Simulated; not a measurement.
WN2S2O2: results and run times by method

The system is a crystal of composition WN2S2O2. A run at the r²SCAN level (14 atoms, 5×5×4 k mesh) finished in 3.2 min, on 1 thread of an Arm Neoverse V1.

Cell: 14 atoms, space group C2/c, edges of 7.181, 7.181 and 9.960 Å, angles of 112.3°, 112.3° and 66.8°, 30.05 Å³ per atom. Single points with forces, stress, populations and field gradients, computed with an electronic-structure code. Settings: a 5×5×4 k mesh; no spin polarisation. Each one ran with 1 thread of an Arm Neoverse V1.

Method  Basis        Gap (eV)  Pressure (GPa)  Largest force (eV/Å)  Wall time  Notes
PBE     PAW, 420 eV  none      −3.9            0.891                 1.9 min    also fields on a grid
r²SCAN  PAW, 500 eV  none      −5.5            1.569                 3.2 min

No ratio is drawn from the two times, since the runs differ in settings. The forces show that the atoms are well away from equilibrium.

The r²SCAN run was launched with:
    dft run input.yaml --threads 1 --pin off --max-ram 3072MiB --backend cpu --events-out ev --progress --plain --runs-dir out

Each time is the wall time of a single run on a host shared with other jobs, which makes it rough. The program was a development build of December 2026, and later builds may differ in speed. Results belong to these settings; their convergence is not shown here.
